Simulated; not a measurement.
# CH3Cl3MoO2: results and run times by method

CH3Cl3MoO2 (SMILES C[O][Mo](=[O])([Cl])([Cl])[Cl]) has 10 atoms, and is taken here as neutral and with spin multiplicity 1. A run at the CCSD(T)/def2-TZVPP level (317 basis functions) took 7.0 s, on one NVIDIA H100 GPU and 2 threads of an AMD EPYC 7R13 (Zen 3).

Neighbour distances: Mo–Cl 2.29 to 2.30 Å, Mo–O 1.64 to 1.83 Å, C–O 1.40 Å, C–H 1.09 to 1.10 Å. Single points, run with an electronic-structure code. Settings: core potential. Each one ran with one NVIDIA H100 GPU and 2 threads of an AMD EPYC 7R13 (Zen 3).

| Method | Basis | Energy (hartree) | Correlation energy (hartree) | HOMO–LUMO gap (eV) | Dipole (D) | Wall time | Notes |
| --- | --- | --- | --- | --- | --- | --- | --- |
| LDA | def2-TZVPP (317 functions) | −1633.53601 | – | 2.12 | – | 1.7 s |  |
| BLYP-D4 | def2-TZVPP (317 functions) | −1639.49010 | – | 2.10 | – | 1.9 s |  |
| B97M-V | def2-TZVPP (317 functions) | −1639.12213 | – | 2.48 | – | 4.3 s |  |
| r²SCAN-D4 | def2-TZVPP (317 functions) | −1639.38354 | – | 2.40 | 3.66 | 3.1 s | also forces |
| CAM-B3LYP-D4 | def2-TZVPP (317 functions) | −1639.42377 | – | 6.35 | – | 2.0 s |  |
| HSE06-D4 | def2-TZVPP (317 functions) | −1638.80247 | – | 3.28 | – | 1.9 s |  |
| PBE0-D4 | def2-TZVPP (317 functions) | −1638.83477 | – | 4.04 | – | 1.7 s |  |
| B2PLYP | def2-TZVPP (317 functions) | −1638.91106 | – | – | – | 2.3 s | 18 frozen orbitals |
| MP2 | def2-QZVPP (552 functions) | −1637.66369 | −2.01637 | – | – | 4.7 s | 18 frozen orbitals |
| RPA@PBE | def2-TZVPP (317 functions) | −1638.22210 | −2.74844 | – | – | 3.7 s | 18 frozen orbitals |
| CCSD(T) | def2-TZVPP (317 functions) | −1637.52023 | −1.92690 | – | – | 7.0 s | 18 frozen orbitals |

No ratio to LDA/def2-TZVPP is drawn for the higher levels, because of different settings or a GPU on a shared host.

The CCSD(T)/def2-TZVPP run was launched with `dft run in.yaml --threads 2 --pin off --events-out ev --progress --plain --max-ram 31744MiB --backend cuda --devices 0, --max-vram 18GiB`.

Times are wall-clock times, each measured once on a shared host, where other jobs can slow it. Other jobs may have used the GPU too. The times of the program are those of a development build of December 2026. Unless noted, its times include a search for a lower state from other starts. The results hold for the settings shown, and need not be converged.
